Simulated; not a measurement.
# The cost of calculations on Hf32CO63

The system is a supercell of composition Hf32CO63 with a charge of +1 per cell. A run at the HSE06 level (96 atoms, 1×1×1 shifted k mesh) needed 2.8 min, on one NVIDIA GB300 GPU and 8 threads of an Arm Neoverse V2.

Cell: 96 atoms, edges of 10.192, 10.353 and 10.541 Å, angles of 90°, 99.6° and 90°, 11.42 Å³ per atom. Single point with forces, populations and analysis of states, computed with an electronic-structure code. Settings: plane waves to 420 eV with PAW; a 1×1×1 shifted k mesh; spin-polarised; symmetry off; total moment held. HSE06 took 2.8 min on one NVIDIA GB300 GPU and 8 threads of an Arm Neoverse V2. Result: gap 2.13 eV, largest force 0.220 eV/Å, net moment 1.00 μB.

Starting cell: 96 atoms, edges of 10.192, 10.353 and 10.541 Å, angles of 90°, 99.6° and 90°, 11.42 Å³ per atom. Its atoms' positions may differ from those above. Relaxation of the atoms, run with an electronic-structure code. Further output: populations. Settings: plane waves to 420 eV with PAW; a 1×1×1 shifted k mesh; spin-polarised; symmetry off. PBEsol took 12 s on one NVIDIA GB200 GPU and 8 threads of an Arm Neoverse V2. Result: gap 0.86 eV, net moment 3.00 μB.

The HSE06 run was launched with `dft run in.yaml --threads 8 --pin off --max-ram 118750MiB --runs-dir r --events-out ev --progress --plain --backend cuda --devices 0,`.

Each time is the wall time of a single run on a host shared with other jobs, which makes it rough. Other jobs may have used the GPU too. The program was a development build of December 2026, and later builds may differ in speed. With spin, its times can include a search for a lower state. Gaps lie between the cell's highest filled and lowest empty level on the k mesh. Results belong to these settings; their convergence is not shown here.
